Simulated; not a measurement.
# C12H30NO3SiTa at 2 levels of theory: results, times and hardware

C12H30NO3SiTa has 48 atoms, and is taken here as neutral and with spin multiplicity 1. A run at the B2PLYP/def2-SVP level (424 basis functions) took 17 s, on 8 threads of an Intel Xeon 6975P-C (Granite Rapids). Every run below took under five minutes.

Neighbour distances include: Ta–O 1.92 to 1.93 Å, Ta–N 1.81 Å, Si–N 1.75 Å, Si–C 1.89 to 1.90 Å. Single points, computed with an electronic-structure code. Settings: core potential.

| Method | Basis | Energy (hartree) | Wall time | Hardware | Notes |
| --- | --- | --- | --- | --- | --- |
| PBE0-D4 | def2-TZVP (753 functions) | −1101.88326 | 60 s | 8 threads, AMD EPYC 7R43 (Zen 3) |  |
| B2PLYP | def2-SVP (424 functions) | −1100.81446 | 17 s | 8 threads, Intel Xeon 6975P-C (Granite Rapids) | 21 frozen orbitals; no search from other starts |

No ratio is drawn from the two times, since the runs differ in hardware and settings.

The B2PLYP/def2-SVP run was launched with `dft run input.yaml --threads 8 --pin off --max-ram 27840MiB --events-out events.jsonl --progress --plain --runs-dir runs`.

Each time is the wall time of a single run on a host shared with other jobs, which makes it rough. The times of the program are those of a development build of December 2026. Unless noted, its times include a search for a lower state from other starts. The results hold for the settings shown, and need not be converged.
